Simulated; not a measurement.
# MgCdTe2 at 3 levels of theory: results, times and hardware

The system is a crystal of composition MgCdTe2. A run at the HSE06 level (8 atoms, 4×4×2 k mesh) needed 4.1 min, on 4 threads of an Arm Neoverse V1.

Cell: 8 atoms, space group C2/m, edges of 7.381, 7.381 and 7.388 Å, angles of 99.6°, 99.6° and 33.5°, 27.33 Å³ per atom. Single points with forces, stress and bands on a path, run with an electronic-structure code. Settings: no spin polarisation. Hardware for each run: 4 threads of an Arm Neoverse V1.
- PBE (plane waves to 420 eV with PAW; 6×6×4 mesh; also fields on a grid): 23 s; no gap, pressure 0.8 GPa, largest force 0.079 eV/Å
- r²SCAN (plane waves to 500 eV with PAW; 6×6×4 mesh): 32 s; no gap, pressure 0.0 GPa, largest force 0.003 eV/Å
- HSE06 (plane waves to 420 eV with PAW; 4×4×2 mesh): 4.1 min; no gap, pressure −0.3 GPa, largest force 0.052 eV/Å

No ratio to PBE is drawn for r²SCAN or HSE06, since the runs differ in settings.

Starting cell: 8 atoms, space group C2/m, edges of 7.434, 7.434 and 7.435 Å, angles of 99.7°, 99.7° and 33.3°, 27.80 Å³ per atom. Relaxation of cell and atoms, computed with an electronic-structure code. Further output: fields on a grid. Settings: plane waves to 500 eV with PAW; a 6×6×4 k mesh; no spin polarisation. r²SCAN took 2.0 min on 4 threads of an Arm Neoverse V1. Result: relaxed volume 27.33 Å³/atom, no gap.

The HSE06 run was launched with `dft run input.yaml --threads 4 --pin off --max-ram 5529MiB --backend cpu --events-out ev --progress --plain --runs-dir out`.

Times are wall-clock times, each measured once on a shared host, where other jobs can slow it. The times of the program are those of a development build of December 2026. Results belong to these settings; their convergence is not shown here.
